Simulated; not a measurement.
# Timings for InGa11N12: PBEsol and HSE06

The system is an interface cell of composition InGa11N12. A run at the HSE06 level (24 atoms, 4×4×1 k mesh) took 41 s, on 8 threads of an Intel Xeon Platinum 8488C (Sapphire Rapids). Every run below took under a minute.

Cell: 24 atoms, edges of 3.181, 3.181 and 31.645 Å, angles of 90°, 90° and 120°. Single point with forces, populations and analysis of states, computed with an electronic-structure code. Settings: plane waves to 420 eV with PAW; a 4×4×1 k mesh; no spin polarisation. HSE06 took 41 s on 8 threads of an Intel Xeon Platinum 8488C (Sapphire Rapids). Result: gap 1.92 eV, largest force 0.229 eV/Å.

Another structure of this composition, at the start: 24 atoms, edges of 3.181, 3.181 and 31.658 Å, angles of 90°, 90° and 120°. Relaxation of the atoms and part of the cell, computed with an electronic-structure code. Further output: populations. Settings: plane waves to 420 eV with PAW; a 6×6×1 k mesh; no spin polarisation. PBEsol took 22 s on 8 threads of an Intel Xeon Platinum 8488C (Sapphire Rapids). Result: gap 0.74 eV.

The HSE06 run was launched with `dft run in.yaml --threads 8 --pin off --max-ram 15200MiB --runs-dir r --events-out ev --progress --plain`.

Each time is the wall time of a single run on a shared host, where other jobs can slow it. The times of the program are those of a development build of December 2026. Gaps lie between the cell's highest filled and lowest empty level on the k mesh. The results hold for the settings shown, and need not be converged.
